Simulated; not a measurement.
# How long does r²SCAN take for Ca2CoSi2O7?

The system is a periodic cell of composition Ca2CoSi2O7. A run at the r²SCAN+U level (24 atoms, 4×4×5 k mesh) finished in 43 s, on 6 threads of an Intel Xeon Platinum 8375C (Ice Lake).

Cell: 24 atoms, space group P-42_1m, edges of 7.844, 7.844 and 5.027 Å, angles of 90°, 12.89 Å³ per atom. Single points with forces and stress, run with an electronic-structure code.

| Method | Basis | k mesh | Gap (eV) | Pressure (GPa) | Largest force (eV/Å) | Net moment (μB) | Wall time | Hardware | Notes |
| --- | --- | --- | --- | --- | --- | --- | --- | --- | --- |
| PBE+U | PAW, 420 eV | 4×4×4 | 3.29 | 5.4 | 0.967 | 6.00 | 29 s | 8 threads, Intel Xeon at 2.7 GHz | U = 3.3 eV on Co; spin-polarised; started from an earlier run; also populations |
| r²SCAN+U | PAW (an earlier set), 500 eV | 4×4×5 | none | 0.0 | 0.545 | – | 43 s | 6 threads, Intel Xeon Platinum 8375C (Ice Lake) | U = 3 eV on Co; no spin polarisation |

No cost ratio is given, since the runs differ in hardware and settings. The forces show that the atoms are well away from equilibrium.

The r²SCAN+U run was launched with `dft run input.yaml --threads 6 --pin off --max-ram 14336MiB --backend cpu --events-out ev --progress --plain --runs-dir out`.

Times are wall-clock times, each measured once on a shared host, where other jobs can slow it. The program was a development build of December 2026, and later builds may differ in speed. Gaps are read on the k mesh, which can miss the band edges. Results belong to these settings; their convergence is not shown here.
